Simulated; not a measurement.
# The cost of calculations on In30GeO48

The system is a supercell of composition In30GeO48 with a charge of −2 per cell. A run at the HSE06 level (79 atoms, 1×1×1 k mesh) finished in 2.4 min, on 8 threads of an Arm Neoverse V2, building on an earlier run.

Cell: 79 atoms, edges of 10.289 Å, angles of 90°, 13.79 Å³ per atom. Single points with forces, computed with an electronic-structure code. Settings: a 1×1×1 k mesh; no spin polarisation. Each run used 8 threads of an Arm Neoverse V2.
- PBE (plane waves to 420 eV with PAW (an earlier set); started from an earlier run): 3.8 s; gap 0.54 eV, largest force 0.020 eV/Å
- r²SCAN (plane waves to 500 eV with PAW (an earlier set)): 15 s; gap 0.97 eV, largest force 0.392 eV/Å
- HSE06 (plane waves to 420 eV with PAW (an earlier set); started from an earlier run; also populations and analysis of states): 2.4 min; gap 1.96 eV, largest force 0.626 eV/Å

No ratio to PBE is drawn for r²SCAN or HSE06, since the runs differ in settings. From PBE to HSE06 the gap goes from 0.54 to 1.96 eV.

The HSE06 run was launched with `dft run input.yaml --threads 8 --pin off --max-ram 19783MiB --backend cpu --events-out ev --progress --plain --runs-dir out`.

Times are wall-clock times, each measured once on a host shared with other jobs, which makes it rough. The program was a development build of December 2026, and later builds may differ in speed. Gaps lie between the cell's highest filled and lowest empty level on the k mesh. Results belong to these settings; their convergence is not shown here.
